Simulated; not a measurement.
# Timings for C4H5BrCl2: r²SCAN, CCSD(T) and more

C4H5BrCl2 (SMILES ClC=C(CCl)CBr) has 12 atoms, and is taken here as neutral and with spin multiplicity 1. A run at the CCSD(T)/def2-SVP level (149 basis functions) needed 38 s, on 4 threads of an Arm Neoverse V2. Every run below took under a minute.

Neighbour distances: C–Br 1.98 Å, C–Cl 1.73 to 1.82 Å, C–C 1.35 to 1.49 Å, C–H 1.09 to 1.10 Å. Single points, run with an electronic-structure code. Hardware for each run: 4 threads of an Arm Neoverse V2.

| Method | Basis | Energy (hartree) | Correlation energy (hartree) | HOMO–LUMO gap (eV) | Dipole (D) | Wall time | Notes |
| --- | --- | --- | --- | --- | --- | --- | --- |
| PBE0 | def2-SVPD (215 functions) | −3648.50153 | – | 6.14 | 1.52 | 6.9 s | also forces |
| MP2 | def2-TZVPP (326 functions) | −3647.17493 | −1.31777 | – | – | 12 s | 23 frozen orbitals |
| CCSD(T) | def2-SVP (149 functions) | −3646.18888 | −1.13723 | – | – | 38 s | 23 frozen orbitals |

No ratio to PBE0/def2-SVPD is drawn for MP2/def2-TZVPP or CCSD(T)/def2-SVP, since the runs differ in settings.

Another geometry was used too. Neighbour distances: C–Br 1.97 Å, C–Cl 1.71 to 1.80 Å, C–C 1.33 to 1.49 Å, C–H 1.08 to 1.09 Å. Single point, computed with an electronic-structure code. Settings: def2-SVP (149 functions); no search from other starts. r²SCAN-D4 took 2.4 s on 4 threads of an Arm Neoverse V2. Result: energy −3649.09672 hartree.

The CCSD(T)/def2-SVP run was launched with `dft run input.yaml --threads 4 --pin off --max-ram 7830MiB --events-out events.jsonl --progress --plain --runs-dir runs`.

Times are wall-clock times, each measured once on a host shared with other jobs, which makes it rough. The program was a development build of December 2026, and later builds may differ in speed. Unless noted, its times include a search for a lower state from other starts. Results belong to these settings; their convergence is not shown here.
